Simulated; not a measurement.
# BSiH2I at 6 levels of theory: results, times and hardware

BSiH2I (SMILES [SiH2]=BI) has 5 atoms, and is taken here as neutral and with spin multiplicity 1. A run at the CCSD(T)/def2-TZVPP level (151 basis functions) took 17 s, on 2 threads of an Intel Xeon Platinum 8488C (Sapphire Rapids). Every run below took under a minute.

Neighbour distances: B–I 2.04 Å, B–Si 1.86 Å, Si–H 1.49 Å. Single points, run with an electronic-structure code. Settings: def2-TZVPP (151 functions); core potential. Each run used 2 threads of an Intel Xeon Platinum 8488C (Sapphire Rapids).

| Method | Energy (hartree) | Correlation energy (hartree) | HOMO–LUMO gap (eV) | Wall time | Notes |
| --- | --- | --- | --- | --- | --- |
| PBE-D4 | −612.99483 | – | – | 1.3 s |  |
| r²SCAN-D4 | −613.26401 | – | – | 1.8 s |  |
| B3LYP-D4 | −613.32003 | – | – | 1.4 s |  |
| PBE0-D4 | −613.04733 | – | 3.08 | 1.4 s |  |
| ωB97M-V | −613.13116 | – | – | 4.0 s |  |
| CCSD(T) | −612.10486 | −0.73392 | – | 17 s | 10 frozen orbitals |

At the same numerical settings on the same kind of machine, r²SCAN-D4 took about 1.4 times as long as PBE-D4, ωB97M-V about 3.1 times and CCSD(T) about 13 times.

The CCSD(T) run was launched with `dft run in.yaml --threads 2 --pin off --events-out ev --progress --plain --max-ram 4352MiB`.

Times are wall-clock times, each measured once on a host shared with other jobs, which makes it rough. The times of the program are those of a development build of December 2026. Unless noted, its times include a search for a lower state from other starts. The results hold for the settings shown, and need not be converged.
